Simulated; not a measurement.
What PBE and HSE06 cost for GaN2H6F3

The system is a periodic cell of composition GaN2H6F3. A run at the HSE06 level (12 atoms, 4×4×4 k mesh) finished in 68 s, on 2 threads of an Arm Neoverse V2. Every run below took under ten minutes.

Starting cell: 12 atoms, space group P1, edges of 5.192, 5.192 and 6.971 Å, angles of 127.5°, 127.5° and 45.6°, 8.41 Å³ per atom. Relaxation of cell and atoms, computed with an electronic-structure code. Further output: fields on a grid. Settings: plane waves to 420 eV with PAW; a 6×6×6 k mesh; no spin polarisation. PBE-D3(BJ) took 8.6 min on 2 threads of an Arm Neoverse V2. Result: relaxed volume 8.37 Å³/atom, gap 5.35 eV.

Another cell: 12 atoms, space group C2/m, edges of 5.192, 5.192 and 6.971 Å, angles of 127.5°, 127.5° and 45.6°, 8.41 Å³ per atom. Single point with forces and stress, run with an electronic-structure code. Settings: plane waves to 420 eV with PAW; a 4×4×4 k mesh; no spin polarisation. HSE06 took 68 s on 2 threads of an Arm Neoverse V2. Result: gap 7.19 eV, pressure −2.4 GPa, largest force 0.419 eV/Å.

The HSE06 run was launched with:
    dft run input.yaml --threads 2 --pin off --max-ram 5120MiB --backend cpu --events-out ev --progress --plain --runs-dir out

Each time is the wall time of a single run on a shared host, where other jobs can slow it. The program was a development build of December 2026, and later builds may differ in speed. Gaps are read on the k mesh, which can miss the band edges. The results hold for the settings shown, and need not be converged.
